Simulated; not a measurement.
# Timings for ZnGeSb2: PBE and r²SCAN

The system is a crystal of composition ZnGeSb2. A run at the r²SCAN level (8 atoms, 6×4×4 k mesh) needed 55 s, on 2 threads of an Arm Neoverse V1. Every run below took under five minutes.

Cell: 8 atoms, space group Pmn2_1, edges of 4.363, 8.648 and 6.079 Å, angles of 90°, 28.67 Å³ per atom. Single points with forces and stress, computed with an electronic-structure code. Settings: a 6×4×4 k mesh; no spin polarisation. Hardware for each run: 2 threads of an Arm Neoverse V1.
- PBE (plane waves to 420 eV with PAW; also bands on a path): 39 s; no gap, pressure 1.8 GPa, largest force 0.088 eV/Å
- r²SCAN (plane waves to 500 eV with PAW): 55 s; no gap, pressure 0.0 GPa, largest force 0.004 eV/Å

No cost ratio is given, since the runs differ in settings.

Starting cell: 8 atoms, space group Pmn2_1, edges of 4.350, 8.597 and 6.038 Å, angles of 90°, 28.23 Å³ per atom. Relaxation of cell and atoms, run with an electronic-structure code. Further output: fields on a grid. Settings: plane waves to 500 eV with PAW; a 6×4×4 k mesh; no spin polarisation. r²SCAN+rVV10 took 2.4 min on 4 threads of an Arm Neoverse V1. Result: relaxed volume 28.24 Å³/atom, no gap.

The r²SCAN run was launched with `dft run input.yaml --threads 2 --pin off --max-ram 3686MiB --backend cpu --events-out ev --progress --plain --runs-dir out`.

Times are wall-clock times, each measured once on a shared host, where other jobs can slow it. The program was a development build of December 2026, and later builds may differ in speed. The results hold for the settings shown, and need not be converged.
